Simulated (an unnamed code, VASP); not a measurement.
# What PBE and HSE06 cost for RuSi2

The system is a crystal of composition RuSi2. A run at the HSE06 level (3 atoms, 6×6×4 k mesh) needed 36 s in the unnamed code, on one NVIDIA H100 GPU and 2 threads of an AMD EPYC 7R13 (Zen 3).

Cell: 3 atoms, space group P4/mmm, edges of 2.880, 2.880 and 5.279 Å, angles of 90°, 14.60 Å³ per atom. Single points with forces and stress, run with the unnamed code. Settings: a 6×6×4 k mesh; no spin polarisation.

| Method | Basis | Gap (eV) | Pressure (GPa) | Largest force (eV/Å) | Wall time | Hardware | Notes |
| --- | --- | --- | --- | --- | --- | --- | --- |
| PBE | PAW, 420 eV | none | −0.7 | 0.104 | 1.6 s | 1 thread, Intel Xeon Platinum 8259CL (Cascade Lake) |  |
| r²SCAN | PAW, 500 eV | none | −4.5 | 0.308 | 4.3 s | 1 thread, Arm Neoverse V1 |  |
| HSE06 | PAW, 420 eV | none | −6.9 | 0.426 | 36 s | 1 × NVIDIA H100 + 2 threads, AMD EPYC 7R13 (Zen 3) | also bands on a path |
| PBE0 | PAW, 420 eV | none | −6.9 | 0.444 | 32 s | 1 × NVIDIA H100 + 2 threads, AMD EPYC 7R13 (Zen 3) | also fields on a grid |

No ratio to PBE is drawn for r²SCAN, HSE06 or PBE0, since the runs differ in hardware and settings.

The starting cell is the same as above. Relaxation of cell and atoms, computed with VASP 6.6.1. Settings: plane waves to 600 eV with PAW (Ru_pv, Si); a 9×9×5 k mesh; no spin polarisation. r²SCAN-D3(BJ) result: relaxed volume 14.06 Å³/atom, no gap.

A busy host probably lengthened the run of r²SCAN-D3(BJ).

The r²SCAN-D3(BJ) run was launched with `mpirun -np 1 vasp_std > vasp.out`.

Times are wall-clock times, each measured once on a host shared with other jobs, which makes it rough. Other jobs may have used the GPU too. The times of the unnamed code are those of a development build of December 2026. The results hold for the settings shown, and need not be converged.
